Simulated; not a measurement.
# The cost of calculations on C2H7ClGe

C2H7ClGe (SMILES [CH3][GeH2][CH2]Cl) has 11 atoms, and is taken here as neutral and with spin multiplicity 1. A run at the CCSD(T)/def2-TZVPP level (250 basis functions) needed 3.2 min, on 4 threads of an Arm Neoverse V1. Every run below took under five minutes.

Neighbour distances: Ge–C 1.95 to 1.97 Å, C–Cl 1.78 Å, Ge–H 1.54 Å, C–H 1.09 Å. Single points, computed with an electronic-structure code. Hardware for each run: 4 threads of an Arm Neoverse V1.

| Method | Basis | Energy (hartree) | Correlation energy (hartree) | HOMO–LUMO gap (eV) | Dipole (D) | Wall time | Notes |
| --- | --- | --- | --- | --- | --- | --- | --- |
| PBE-D4 | def2-TZVPP (250 functions) | −2617.05706 | – | 5.98 | 1.47 | 3.8 s | also forces |
| r²SCAN-D4 | def2-TZVPP (250 functions) | −2617.58407 | – | 6.58 | 1.58 | 6.0 s | also forces |
| B3LYP-D4 | def2-TZVPP (250 functions) | −2617.75558 | – | 7.78 | 1.55 | 7.0 s | also forces |
| PBE0-D4 | def2-TZVPP (250 functions) | −2617.16627 | – | 8.29 | – | 5.5 s |  |
| ωB97X-V | def2-TZVPP (250 functions) | −2617.39489 | – | 12.75 | – | 9.0 s |  |
| B2PLYP | def2-TZVPP (250 functions) | −2617.09397 | – | – | – | 7.0 s | 16 frozen orbitals |
| MP2 | def2-QZVPP (483 functions) | −2615.89552 | −1.11619 | – | – | 38 s | 16 frozen orbitals |
| CCSD(T) | def2-TZVPP (250 functions) | −2615.61259 | −0.89172 | – | – | 3.2 min | 16 frozen orbitals |

At the same numerical settings on the same kind of machine, r²SCAN-D4/def2-TZVPP took about 1.6 times as long as PBE-D4/def2-TZVPP, and B3LYP-D4/def2-TZVPP about 1.8 times. No ratio to PBE-D4/def2-TZVPP is drawn for the other higher levels, since the runs differ in settings.

The CCSD(T)/def2-TZVPP run was launched with `dft run in.yaml --threads 4 --pin off --events-out ev --progress --plain --max-ram 10444MiB`.

Times are wall-clock times, each measured once on a host shared with other jobs, which makes it rough. The times of the program are those of a development build of December 2026. Unless noted, its times include a search for a lower state from other starts. Results belong to these settings; their convergence is not shown here.
